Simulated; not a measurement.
# The cost of calculations on C2H8ClGaSi

C2H8ClGaSi (SMILES [CH3][Ga]([Cl])[CH2][SiH3]) has 13 atoms, and is taken here as neutral and with spin multiplicity 1. A run at the CCSD(T)/def2-SVP level (136 basis functions) needed 60 s, on 2 threads of an AMD EPYC (Zen 3). Every run below took under five minutes.

Neighbour distances include: Ga–Cl 2.19 Å, Ga–C 1.97 Å, Si–C 1.89 Å, Si–H 1.49 to 1.50 Å. Single points, computed with an electronic-structure code. Hardware for each run: 2 threads of an AMD EPYC (Zen 3).
- MP2 (def2-TZVPP, 306 functions; 21 frozen orbitals): 31 s; energy −2753.10317 hartree, correlation energy −0.89858 hartree
- CCSD(T) (def2-SVP, 136 functions; 21 frozen orbitals): 60 s; energy −2752.42144 hartree, correlation energy −0.81257 hartree

No ratio is drawn from the two times, since the runs differ in settings.

Another geometry was used too. Neighbour distances include: Ga–Cl 2.10 Å, Ga–C 2.04 to 2.05 Å, Si–C 1.90 Å, Si–H 1.47 Å. Single point, run with an electronic-structure code. Settings: def2-SVP (136 functions); no search from other starts. r²SCAN-D4 took 6.3 s on 2 threads of an AMD EPYC (Zen 3). Result: energy −2754.98230 hartree, HOMO–LUMO gap 5.12 eV.

The CCSD(T)/def2-SVP run was launched with `dft run input.yaml --threads 2 --pin off --max-ram 5220MiB --events-out events.jsonl --progress --plain --runs-dir runs`.

Each time is the wall time of a single run on a shared host, where other jobs can slow it. The times of the program are those of a development build of December 2026. Unless noted, its times include a search for a lower state from other starts. The results hold for the settings shown, and need not be converged.
